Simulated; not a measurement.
C6H12HfO6 at 4 levels of theory: results, times and hardware

C6H12HfO6 has 25 atoms, and is taken here with a charge of +1 and with spin multiplicity 2. A run at the PBE0-D4/def2-TZVP level (484 basis functions) needed 4.5 s, on one NVIDIA H100 GPU and 2 threads of an AMD EPYC 7R13 (Zen 3).

Neighbour distances include: Hf–O 1.93 to 2.29 Å, Hf–C 2.59 to 2.60 Å, C–O 1.26 to 1.39 Å, C–C 1.49 Å. Single points, run with an electronic-structure code. Settings: def2-TZVP (484 functions); unrestricted; no search from other starts; density fitting; core potential. Each run used one NVIDIA H100 GPU and 2 threads of an AMD EPYC 7R13 (Zen 3).

Method      Energy (hartree)  Wall time  Notes
PBE-D4      −734.77748        5.5 s      started from an earlier run
PBE0-D4     −734.73292        4.5 s
r²SCANh-D4  −735.12198        7.5 s      started from an earlier run

No ratio to PBE-D4 is drawn for PBE0-D4 or r²SCANh-D4, because of different settings or a start from an earlier run.

The starting geometry is the same as above. Geometry optimisation, run with an electronic-structure code. Settings: def2-SVP (260 functions); unrestricted; no search from other starts; core potential. r²SCAN-D4 took 86 s on one NVIDIA H100 GPU and 2 threads of an AMD EPYC 7R13 (Zen 3). Result: energy −734.39248 hartree.

The PBE0-D4/def2-TZVP run was launched with:
    dft run in.yaml --threads 2 --pin off --events-out ev --progress --plain --max-ram 22528MiB --backend cuda --devices 0, --max-vram 18GiB

Each time is the wall time of a single run on a shared host, where other jobs can slow it. Other jobs may have used the GPU too. The times of the program are those of a development build of December 2026. Results belong to these settings; their convergence is not shown here.
